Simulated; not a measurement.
# What PBE and PBE-QIDH cost for Zn6Te6

Zn6Te6 has 12 atoms, and is taken here with a charge of −1 and with spin multiplicity 2. A run at the PBE-QIDH/def2-TZVP level (588 basis functions) finished in 39 s, on one NVIDIA H100 GPU and 2 threads of an AMD EPYC 7R13 (Zen 3), building on an earlier run.

Neighbour distances: Zn–Te 2.49 Å, Zn–Zn 2.99 to 3.04 Å. Single points, run with an electronic-structure code. Settings: def2-TZVP (588 functions); unrestricted; no search from other starts; density fitting; core potential. Each one ran with one NVIDIA H100 GPU and 2 threads of an AMD EPYC 7R13 (Zen 3).

| Method | Energy (hartree) | Wall time | Notes |
| --- | --- | --- | --- |
| PBE-D4 | −12283.50519 | 25 s | started from an earlier run |
| PBE0-D4 | −12283.71595 | 39 s |  |
| PBE-QIDH | −12281.05159 | 39 s | 78 frozen orbitals; started from an earlier run |

No ratio to PBE-D4 is drawn for PBE0-D4 or PBE-QIDH, because of different settings or a start from an earlier run. The highest filled level lies above zero in at least one run, where the extra charge is then held only by the finite basis.

The PBE-QIDH run was launched with `dft run in.yaml --threads 2 --pin off --events-out ev --progress --plain --max-ram 32768MiB --backend cuda --devices 0, --max-vram 18GiB`.

Each time is the wall time of a single run on a host shared with other jobs, which makes it rough. Other jobs may have used the GPU too. The program was a development build of December 2026, and later builds may differ in speed. Results belong to these settings; their convergence is not shown here.
